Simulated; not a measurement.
# CH6AlCuN at 2 levels of theory: results, times and hardware

CH6AlCuN has 10 atoms, and is taken here with a charge of +1 and with spin multiplicity 1. A run at the r²SCAN-D4/def2-SVP level (107 basis functions) needed 2.5 s, on 2 threads of an Intel Xeon Platinum 8259CL (Cascade Lake).

Neighbour distances include: Cu–Al 2.54 Å, Cu–N 1.97 Å, Cu–C 2.41 Å, Al–N 1.86 Å. Single points, run with an electronic-structure code. Each run used 2 threads of an Intel Xeon Platinum 8259CL (Cascade Lake).

| Method | Basis | Energy (hartree) | HOMO–LUMO gap (eV) | Wall time | Notes |
| --- | --- | --- | --- | --- | --- |
| r²SCAN-D4 | def2-SVP (107 functions) | −1978.73322 | 2.97 | 2.5 s | no search from other starts |
| HF | STO-3G (43 functions) | −1953.85638 | – | 1.8 s |  |

No cost ratio is given, since the runs differ in settings.

The r²SCAN-D4/def2-SVP run was launched with `dft run input.yaml --threads 2 --pin off --max-ram 4350MiB --events-out events.jsonl --progress --plain --runs-dir runs`.

Times are wall-clock times, each measured once on a shared host, where other jobs can slow it. The times of the program are those of a development build of December 2026. Unless noted, its times include a search for a lower state from other starts. The results hold for the settings shown, and need not be converged.
